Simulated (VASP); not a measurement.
# What LDA and r²SCAN cost for MgCd2

The system is a crystal of composition MgCd2. A run at the r²SCAN level (6 atoms, 7×7×1 k mesh) finished in 2.7 min in VASP, with 1 MPI rank on an Intel Xeon.

Cell: 6 atoms, space group P6_3/mmc, edges of 3.153, 3.153 and 15.673 Å, angles of 90°, 90° and 120°, 22.48 Å³ per atom. Single points with forces and stress, computed with VASP 6.6.1. Settings: a 7×7×1 k mesh; no spin polarisation. Each run used 1 MPI rank on an Intel Xeon.

| Method | Basis | Gap (eV) | Pressure (GPa) | Largest force (eV/Å) | Wall time | Notes |
| --- | --- | --- | --- | --- | --- | --- |
| LDA | PAW (Cd, Mg), 600 eV | none | −5.1 | 0.072 | 30 s | also fields on a grid |
| PBEsol | PAW (Cd, Mg), 600 eV | none | −2.8 | 0.076 | 36 s |  |
| r²SCAN | PAW (Cd, Mg), 660 eV | none | −2.0 | 0.039 | 2.7 min | also fields on a grid |

No ratio to LDA is drawn for r²SCAN, since the runs differ in settings. The time of r²SCAN includes a first step with PBE, which took 44 s.

Each step of the r²SCAN run was launched with `mpirun -np 1 vasp_std > vasp.out`.

Times are wall-clock times, each measured once on a host shared with other jobs, which makes it rough. Results belong to these settings; their convergence is not shown here.
